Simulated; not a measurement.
# The cost of calculations on RaGe3

The system is a crystal of composition RaGe3. A run at the r²SCAN level (4 atoms, 10×10×10 k mesh) needed 55 s, on 2 threads of an Arm Neoverse V1. Every run below took under a minute.

Cell: 4 atoms, space group I4/mmm, edges of 5.747 Å, angles of 130.3°, 130.3° and 73°, 26.97 Å³ per atom. Single points with forces, stress and populations, computed with an electronic-structure code. Settings: plane waves to 600 eV with PAW; a 10×10×10 k mesh; no spin polarisation. Each run used 2 threads of an Arm Neoverse V1.
- LDA: 28 s; no gap, pressure −3.8 GPa
- PBEsol: 29 s; no gap, pressure −2.6 GPa
- r²SCAN (also fields on a grid): 55 s; no gap, pressure −0.2 GPa

No ratio to LDA is drawn for r²SCAN, since the runs differ in settings.

The r²SCAN run was launched with `dft run input.yaml --threads 2 --pin off --max-ram 3072MiB --backend cpu --events-out ev --progress --plain --runs-dir out`.

Each time is the wall time of a single run on a host shared with other jobs, which makes it rough. The program was a development build of December 2026, and later builds may differ in speed. Results belong to these settings; their convergence is not shown here.
